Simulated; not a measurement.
# Hf32O63 at 3 levels of theory: results, times and hardware

The system is a supercell of composition Hf32O63 with a charge of +2 per cell. A run at the HSE06 level (95 atoms, 1×1×1 k mesh) finished in 32 s, on one NVIDIA H100 GPU and 4 threads of an AMD EPYC 7R13 (Zen 3). Every run below took under five minutes.

Cell: 95 atoms, edges of 10.323, 10.425 and 10.705 Å, angles of 90°, 99.7° and 90°, 11.96 Å³ per atom. Single points with forces, computed with an electronic-structure code. Settings: no spin polarisation. Each one ran with one NVIDIA H100 GPU and 4 threads of an AMD EPYC 7R13 (Zen 3).
- PBE (plane waves to 420 eV with PAW (an earlier set); 1×1×1 shifted mesh): 3.2 s; gap 3.49 eV, largest force 0.026 eV/Å
- r²SCAN (plane waves to 500 eV with PAW (an earlier set); 1×1×1 mesh): 5.1 s; gap 3.72 eV, largest force 0.217 eV/Å
- HSE06 (plane waves to 420 eV with PAW (an earlier set); 1×1×1 mesh): 32 s; gap 4.73 eV, largest force 0.350 eV/Å

No ratio to PBE is drawn for r²SCAN or HSE06, since the runs differ in settings.

Another structure of this composition, at the start: 95 atoms, edges of 10.192, 10.353 and 10.541 Å, angles of 90°, 99.6° and 90°, 11.54 Å³ per atom. Relaxation of the atoms, run with an electronic-structure code. Further output: populations and analysis of states. Settings: plane waves to 420 eV with PAW; a 1×1×1 shifted k mesh; no spin polarisation; symmetry off. HSE06 took 2.3 min on one NVIDIA GB300 GPU and 8 threads of an Arm Neoverse V2. Result: gap 5.21 eV.

The HSE06 (relaxation) run was launched with `dft run in.yaml --threads 8 --pin off --max-ram 76000MiB --runs-dir r --events-out ev --progress --plain --backend cuda --devices 0,`.

Each time is the wall time of a single run on a shared host, where other jobs can slow it. Other jobs may have used the GPU too. The program was a development build of December 2026, and later builds may differ in speed. Gaps lie between the cell's highest filled and lowest empty level on the k mesh. The results hold for the settings shown, and need not be converged.
